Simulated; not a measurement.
# The cost of calculations on C2H8Se2Si

C2H8Se2Si has 13 atoms, and is taken here with a charge of +1 and with spin multiplicity 2. A run at the PBE0/STO-3G level (63 basis functions) took 4.4 s, on 4 threads of an Intel Xeon Platinum 8175M (Skylake). Every run below took under ten seconds.

Neighbour distances: Si–Se 2.27 Å, C–Se 1.96 Å, Si–H 1.49 Å, C–H 1.09 Å. Single point, run with an electronic-structure code. Settings: def2-SVP (150 functions); unrestricted; no search from other starts. PBEsol-D3(BJ)-ATM took 8.0 s on 4 threads of an Intel Xeon Platinum 8175M (Skylake). Result: energy −5167.53338 hartree.

Another geometry was used too. Neighbour distances: Si–Se 2.83 Å, C–Se 2.45 Å. No bond of normal length joins its 9 pieces, which come within 1.36 Å. The geometry need not be a minimum. Single point with forces, run with an electronic-structure code. Settings: STO-3G (63 functions); unrestricted. PBE0 took 4.4 s on 4 threads of an Intel Xeon Platinum 8175M (Skylake). Result: energy −5114.67895 hartree.

The PBE0/STO-3G run was launched with `dft run in.yaml --threads 4 --pin off --events-out ev --progress --plain --max-ram 11315MiB`.

Each time is the wall time of a single run on a host shared with other jobs, which makes it rough. The program was a development build of December 2026, and later builds may differ in speed. Unless noted, its times include a search for a lower state from other starts. Results belong to these settings; their convergence is not shown here.
